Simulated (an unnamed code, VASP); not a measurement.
# Timings for Ga8As4P4: HSE06 and more

The system is an interface cell of composition Ga8As4P4. A run at the HSE06 level (16 atoms, 4×4×1 k mesh) needed 1.7 min in the unnamed code, on 7 threads of an Arm Neoverse V2.

Cell: 16 atoms, edges of 4.002, 4.002 and 21.763 Å, angles of 90°. Single points with forces, populations and analysis of states, computed with the unnamed code. Settings: a 4×4×1 k mesh; no spin polarisation.

| Method | Basis | Gap (eV) | Largest force (eV/Å) | Wall time | Hardware |
| --- | --- | --- | --- | --- | --- |
| r²SCAN | PAW, 500 eV | 1.23 | 0.029 | 3.2 s | 1 × NVIDIA H100 + 4 threads, AMD EPYC 7R13 (Zen 3) |
| HSE06 | PAW, 420 eV | 1.65 | 0.022 | 1.7 min | 7 threads, Arm Neoverse V2 |
| HSE06 | PAW, 420 eV | 1.65 | 0.022 | 16 s | 1 × NVIDIA H100 + 4 threads, AMD EPYC 7R13 (Zen 3) |

No ratio to r²SCAN is drawn for HSE06 (CPU) or HSE06 (GPU), since the runs differ in hardware or settings.

The cell is the same as above. Single point with forces, stress and fields on a grid, run with VASP 6.6.1. Settings: plane waves to 400 eV with PAW (As, Ga_d, P); a 6×6×1 k mesh; no spin polarisation; PBEsol with 1 MPI rank on an AMD EPYC (Zen 5). Result: gap 0.79 eV, largest force 0.023 eV/Å.

The HSE06 (GPU) run was launched with `dft run in.yaml --threads 4 --pin off --max-ram 42750MiB --runs-dir r --events-out ev --progress --plain --backend cuda --devices 0, --max-vram 37GiB`.

Times are wall-clock times, each measured once on a host shared with other jobs, which makes it rough. Other jobs may have used the GPU too. The times of the unnamed code are those of a development build of December 2026. Gaps lie between the cell's highest filled and lowest empty level on the k mesh. Results belong to these settings; their convergence is not shown here.
